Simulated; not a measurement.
# What r²SCAN and HSE06 cost for Ga48N48F

The system is a supercell of composition Ga48N48F with a charge of −1 per cell. A run at the HSE06 level (97 atoms, 1×1×1 shifted k mesh) finished in 35 s, on one NVIDIA H100 GPU and 4 threads of an AMD EPYC 7R13 (Zen 3). Every run below took under a minute.

Cell: 97 atoms, edges of 11.150, 11.150 and 10.487 Å, angles of 90°, 90° and 120°, 11.64 Å³ per atom. Single points with forces, computed with an electronic-structure code. Settings: a 1×1×1 shifted k mesh; no spin polarisation. Hardware for each run: one NVIDIA H100 GPU and 4 threads of an AMD EPYC 7R13 (Zen 3).
- r²SCAN (plane waves to 500 eV with PAW (an earlier set)): 3.9 s; gap 3.18 eV, largest force 0.232 eV/Å
- HSE06 (plane waves to 420 eV with PAW (an earlier set)): 35 s; gap 4.07 eV, largest force 0.235 eV/Å

No cost ratio is given, since the runs differ in settings.

Each time is the wall time of a single run on a shared host, where other jobs can slow it. Other jobs may have used the GPU too. The program was a development build of December 2026, and later builds may differ in speed. Gaps lie between the cell's highest filled and lowest empty level on the k mesh. The results hold for the settings shown, and need not be converged.
